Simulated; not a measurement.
# The cost of calculations on CH3SSi

CH3SSi has 6 atoms, and is taken here as neutral and with spin multiplicity 2. A run at the CCSD(T)/def2-TZVPP level (157 basis functions) took 68 s, on 2 threads of an Arm Neoverse V2.

Neighbour distances: C–S 1.72 Å, Si–C 1.78 Å, S–H 1.36 to 1.37 Å, C–H 1.09 Å. Single points, computed with an electronic-structure code. Settings: def2-TZVPP (157 functions); unrestricted. Each run used 2 threads of an Arm Neoverse V2.
- PBE-D4: 3.3 s; energy −727.12004 hartree
- r²SCAN-D4: 9.0 s; energy −727.40535 hartree
- B3LYP-D4: 4.9 s; energy −727.53063 hartree
- PBE0-D4: 5.5 s; energy −727.17750 hartree
- ωB97M-V: 17 s; energy −727.41325 hartree
- CCSD(T) (11 frozen orbitals): 68 s; energy −726.46822 hartree, correlation energy −0.50428 hartree

No ratio to PBE-D4 is drawn for the higher levels, because of different settings or searches for a lower state.

The CCSD(T) run was launched with `dft run in.yaml --threads 2 --pin off --events-out ev --progress --plain --max-ram 4352MiB`.

Times are wall-clock times, each measured once on a shared host, where other jobs can slow it. The program was a development build of December 2026, and later builds may differ in speed. Unless noted, its times include a search for a lower state from other starts. Results belong to these settings; their convergence is not shown here.
